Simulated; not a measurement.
# GaAs2: results and run times by method

GaAs2 has 3 atoms, and is taken here with a charge of −1 and with spin multiplicity 5, which need not be its ground state. A run at the RPA@PBE/def2-TZVPD level (162 basis functions) needed 3.7 s, on 4 threads of an Arm Neoverse V2, building on an earlier run. Every run below took under ten seconds.

Neighbour distances: As–As 2.38 Å, Ga–As 2.60 Å. Single points, computed with an electronic-structure code. Settings: unrestricted; no search from other starts. Each run used 4 threads of an Arm Neoverse V2.

| Method | Basis | Energy (hartree) | Correlation energy (hartree) | Wall time | Notes |
| --- | --- | --- | --- | --- | --- |
| PBE-D4 | def2-TZVPD (162 functions) | −6395.65532 | – | 2.4 s | started from an earlier run |
| r²SCAN-D4 | def2-TZVPD (162 functions) | −6396.58115 | – | 6.5 s | started from an earlier run |
| HF | STO-3G (54 functions) | −6319.50237 | – | 1.6 s |  |
| BHLYP-D4 | def2-TZVPD (162 functions) | −6396.54947 | – | 5.0 s | started from an earlier run |
| HSE06-D4 | def2-TZVPD (162 functions) | −6395.82117 | – | 4.7 s | started from an earlier run |
| PBE0-D4 | def2-TZVPD (162 functions) | −6395.81693 | – | 4.8 s | started from an earlier run |
| MP2 | def2-TZVPD (162 functions) | −6392.35411 | −0.69275 | 4.1 s | 27 frozen orbitals; started from an earlier run |
| RPA@PBE | def2-TZVPD (162 functions) | −6392.63876 | −1.04452 | 3.7 s | 27 frozen orbitals; started from an earlier run |

No ratio to PBE-D4/def2-TZVPD is drawn for the higher levels, because of a start from an earlier run. The highest filled level lies above zero in at least one run, where the extra charge is then held only by the finite basis.

The RPA@PBE/def2-TZVPD run was launched with `dft run in.yaml --threads 4 --pin off --events-out ev --progress --plain --max-ram 3916MiB`.

Each time is the wall time of a single run on a shared host, where other jobs can slow it. The program was a development build of December 2026, and later builds may differ in speed. The results hold for the settings shown, and need not be converged.
